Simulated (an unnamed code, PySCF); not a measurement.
# Timings for C3H6F2O2: B97-D and more

C3H6F2O2 (SMILES COCOC(F)F) has 13 atoms, and is taken here as neutral and with spin multiplicity 1.

Neighbour distances: C–F 1.33 to 1.35 Å, C–O 1.36 to 1.41 Å, C–H 1.10 to 1.11 Å. NMR calculations, computed with PySCF 2.14.0 (with in-house routines). Settings: pcSseg-1 (149 functions); density fitting. Each one ran with 1 thread of an Arm Neoverse V1.

| Method | Mean C shielding (ppm) | Mean H shielding (ppm) | HOMO–LUMO gap (eV) | Wall time |
| --- | --- | --- | --- | --- |
| B97-D | 88.5 | 26.98 | 7.66 | 19 s |
| KT2 | 93.1 | 26.78 | 7.58 | 20 s |
| B3LYP | 88.4 | 27.05 | 9.35 | 13 s |
| B97-2 | 95.2 | 27.08 | 9.72 | 14 s |
| PBE0 | 95.1 | 26.97 | 9.97 | 14 s |

With matching settings and hardware, PBE0 took about 0.73 times as long as B97-D. A ratio under one can come from fewer iterations or a quieter host.

Neighbour distances: C–F 1.33 to 1.35 Å, C–O 1.36 to 1.41 Å, C–H 1.10 to 1.11 Å. Single points, run with the unnamed code. Hardware for each run: 2 threads of an Intel Xeon Platinum 8259CL (Cascade Lake).

| Method | Basis | Energy (hartree) | Correlation energy (hartree) | Notes |
| --- | --- | --- | --- | --- |
| MP2 | def2-TZVPP (301 functions) | −467.36116 | −1.47036 | 7 frozen orbitals |
| CCSD(T) | def2-SVP (128 functions) | −466.54417 | −1.21703 | 7 frozen orbitals |

Another geometry was used too. Neighbour distances: C–F 1.34 to 1.36 Å, C–O 1.35 to 1.42 Å, C–H 1.09 to 1.11 Å. Single point, run with the unnamed code. Settings: def2-SVP (128 functions); no search from other starts. r²SCAN-D4 result: energy −467.46402 hartree.

The CCSD(T)/def2-SVP run was launched with `dft run input.yaml --threads 2 --pin off --max-ram 4350MiB --events-out events.jsonl --progress --plain --runs-dir runs`.

Each time is the wall time of a single run on a host shared with other jobs, which makes it rough. The unnamed code was a development build of December 2026. The results hold for the settings shown, and need not be converged.
